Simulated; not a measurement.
B3P2: results and run times by method

B3P2 has 5 atoms, and is taken here as neutral and with spin multiplicity 4, which need not be its ground state. A run at the CCSD(T)/def2-TZVPP level (177 basis functions) needed 70 s, on 4 threads of an Arm Neoverse V1, building on an earlier run. Every run below took under five minutes.

Neighbour distances: B–P 1.87 to 1.90 Å, B–B 1.56 to 1.76 Å. Single points, run with an electronic-structure code. Settings: unrestricted; no search from other starts; started from an earlier run. Each run used 4 threads of an Arm Neoverse V1.

Method     Basis                       Energy (hartree)  Correlation energy (hartree)  Wall time  Notes
BLYP-D4    def2-TZVP (167 functions)   −757.12799        –                             2.2 s
PBE-D4     def2-TZVP (167 functions)   −756.73140        –                             2.2 s
r²SCAN-D4  def2-TZVP (167 functions)   −757.05678        –                             6.0 s
PBE0-D4    def2-TZVP (167 functions)   −756.79092        –                             3.1 s
PBE-QIDH   def2-TZVP (167 functions)   −756.57964        –                             6.0 s      13 frozen orbitals
MP2        def2-TZVP (167 functions)   −755.92430        −0.50949                      2.2 s      13 frozen orbitals
CCSD(T)    def2-TZVPP (177 functions)  −756.00865        −0.59372                      70 s       13 frozen orbitals

No ratio to PBE-D4/def2-TZVP is drawn for the higher levels, because of different settings or a start from an earlier run. ⟨S²⟩ of the unrestricted determinant reaches 3.96, against 3.75 for a pure spin state.

The CCSD(T)/def2-TZVPP run was launched with:
    dft run in.yaml --threads 4 --pin off --events-out ev --progress --plain --max-ram 4787MiB

Each time is the wall time of a single run on a shared host, where other jobs can slow it. The program was a development build of December 2026, and later builds may differ in speed. The results hold for the settings shown, and need not be converged.
